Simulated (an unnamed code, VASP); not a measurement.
# The cost of calculations on Ag32Cl33

The system is a supercell of composition Ag32Cl33 with a charge of +1 per cell. A run at the HSE06 level (65 atoms, 1×1×1 shifted k mesh) took 33 s in the unnamed code, on one NVIDIA GB200 GPU and 8 threads of an Arm Neoverse V2.

Cell: 65 atoms, edges of 10.895 Å, angles of 90°, 19.90 Å³ per atom. Single point with forces, populations and analysis of states, run with the unnamed code. Settings: plane waves to 420 eV with PAW; a 1×1×1 shifted k mesh; no spin polarisation; symmetry off. HSE06 took 33 s on one NVIDIA GB200 GPU and 8 threads of an Arm Neoverse V2. Result: largest force 0.206 eV/Å.

At one k point in this cell, the results of HSE06 may be off.

The cell is the same as above. Single point with forces and stress, computed with VASP 6.6.1. Settings: plane waves to 400 eV with PAW (Ag, Cl); a 1×1×1 shifted k mesh; no spin polarisation; symmetry off; PBEsol. Result: largest force 0.067 eV/Å.

A busy host probably lengthened the run of PBEsol.

The HSE06 run was launched with `dft run in.yaml --threads 8 --pin off --max-ram 118750MiB --runs-dir r --events-out ev --progress --plain --backend cuda --devices 0, --max-vram 170GiB`.

Each time is the wall time of a single run on a host shared with other jobs, which makes it rough. Other jobs may have used the GPU too. The unnamed code was a development build of December 2026, and later builds may differ in speed. Results belong to these settings; their convergence is not shown here.
